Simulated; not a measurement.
# How long does PBE0 take for As6?

As6 has 6 atoms, and is taken here with a charge of +1 and with spin multiplicity 2. A run at the PBE0-D4/def2-TZVP level (288 basis functions) took 67 s, on 4 threads of an Intel Xeon 6975P-C (Granite Rapids). Every run below took under five minutes.

Neighbour distances: As–As 2.50 to 2.55 Å. Single points, run with an electronic-structure code. Settings: def2-TZVP (288 functions); unrestricted; no search from other starts. Each run used 4 threads of an Intel Xeon 6975P-C (Granite Rapids).

| Method | Energy (hartree) | Wall time | Notes |
| --- | --- | --- | --- |
| PBE-D4 | −13413.15315 | 21 s | started from an earlier run |
| r²SCAN-D4 | −13415.06618 | 48 s | started from an earlier run |
| PBE0-D4 | −13413.50684 | 67 s |  |

No ratio to PBE-D4 is drawn for r²SCAN-D4 or PBE0-D4, because of different settings or a start from an earlier run.

The PBE0-D4 run was launched with `dft run in.yaml --threads 4 --pin off --events-out ev --progress --plain --max-ram 8704MiB`.

Each time is the wall time of a single run on a shared host, where other jobs can slow it. The program was a development build of December 2026, and later builds may differ in speed. Results belong to these settings; their convergence is not shown here.
